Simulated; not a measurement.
# How long does CCSD(T) take for C2H6O2Sn?

C2H6O2Sn (SMILES [CH3][SnH]([OH])[CH]=O) has 11 atoms, and is taken here as neutral and with spin multiplicity 1. A run at the CCSD(T)/def2-TZVPP level (258 basis functions) took 5.6 min, on 4 threads of an Arm Neoverse V1. Every run below took under ten minutes.

Neighbour distances include: Sn–O 1.98 Å, Sn–C 2.13 to 2.21 Å, C–O 1.20 Å, Sn–H 1.72 Å. Single points, run with an electronic-structure code. Settings: core potential. Each run used 4 threads of an Arm Neoverse V1.

| Method | Basis | Energy (hartree) | Correlation energy (hartree) | HOMO–LUMO gap (eV) | Dipole (D) | Wall time | Notes |
| --- | --- | --- | --- | --- | --- | --- | --- |
| BLYP-D4 | def2-TZVPP (258 functions) | −444.55531 | – | 2.72 | – | 2.5 s |  |
| revPBE-D4 | def2-TZVPP (258 functions) | −444.65056 | – | 2.72 | – | 2.2 s |  |
| B97M-V | def2-TZVPP (258 functions) | −444.60761 | – | 3.31 | – | 9.5 s |  |
| r²SCAN-D4 | def2-TZVPP (258 functions) | −444.61109 | – | 3.12 | 1.54 | 5.0 s | also forces |
| CAM-B3LYP-D4 | def2-TZVPP (258 functions) | −444.54802 | – | 7.70 | – | 3.8 s |  |
| HSE06-D4 | def2-TZVPP (258 functions) | −444.38913 | – | 4.37 | – | 3.4 s |  |
| PBE0-D4 | def2-TZVPP (258 functions) | −444.40265 | – | 5.16 | – | 3.2 s |  |
| B2PLYP | def2-TZVPP (258 functions) | −444.27313 | – | – | – | 6.5 s | 8 frozen orbitals |
| MP2 | def2-QZVPP (490 functions) | −443.80629 | −1.41023 | – | – | 28 s | 8 frozen orbitals |
| RPA@PBE | def2-TZVPP (258 functions) | −444.06108 | −1.74861 | – | – | 9.5 s | 8 frozen orbitals |
| CCSD(T) | def2-TZVPP (258 functions) | −443.58301 | −1.20008 | – | – | 5.6 min | 8 frozen orbitals |

With matching settings and hardware, B2PLYP/def2-TZVPP took about 2.6 times as long as BLYP-D4/def2-TZVPP, RPA@PBE/def2-TZVPP about 3.8 times and CCSD(T)/def2-TZVPP about 130 times. No ratio to BLYP-D4/def2-TZVPP is drawn for r²SCAN-D4/def2-TZVPP or MP2/def2-QZVPP, since the runs differ in settings.

The CCSD(T)/def2-TZVPP run was launched with `dft run in.yaml --threads 4 --pin off --events-out ev --progress --plain --max-ram 10444MiB`.

Each time is the wall time of a single run on a shared host, where other jobs can slow it. The program was a development build of December 2026, and later builds may differ in speed. Unless noted, its times include a search for a lower state from other starts. The results hold for the settings shown, and need not be converged.
